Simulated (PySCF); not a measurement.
# C2H10GeP2: results and run times by method

C2H10GeP2 (SMILES PCC[PH][GeH3]) has 15 atoms, and is taken here as neutral and with spin multiplicity 1. A TDDFT calculation at the PBE0/def2-SVPD level (206 basis functions) needed 29 s in PySCF, on 1 thread of an Arm Neoverse V2. Every run below took under a minute.

Neighbour distances include: Ge–P 2.30 Å, C–P 1.86 Å, C–C 1.52 Å, Ge–H 1.50 to 1.51 Å. TDDFT calculations with polarisability, computed with PySCF 2.14.0 (with in-house routines). Settings: def2-SVPD (206 functions); density fitting. Hardware for each run: 1 thread of an Arm Neoverse V2.
- revPBE (6 singlets): 31 s; lowest singlet excitation 5.38 eV, HOMO–LUMO gap 5.23 eV
- PBE0 (6 singlets and 2 triplets): 29 s; lowest singlet excitation 5.90 eV, HOMO–LUMO gap 7.06 eV

No ratio is drawn from the two times, since the runs differ in settings.

Each time is the wall time of a single run on a shared host, where other jobs can slow it. Results belong to these settings; their convergence is not shown here.
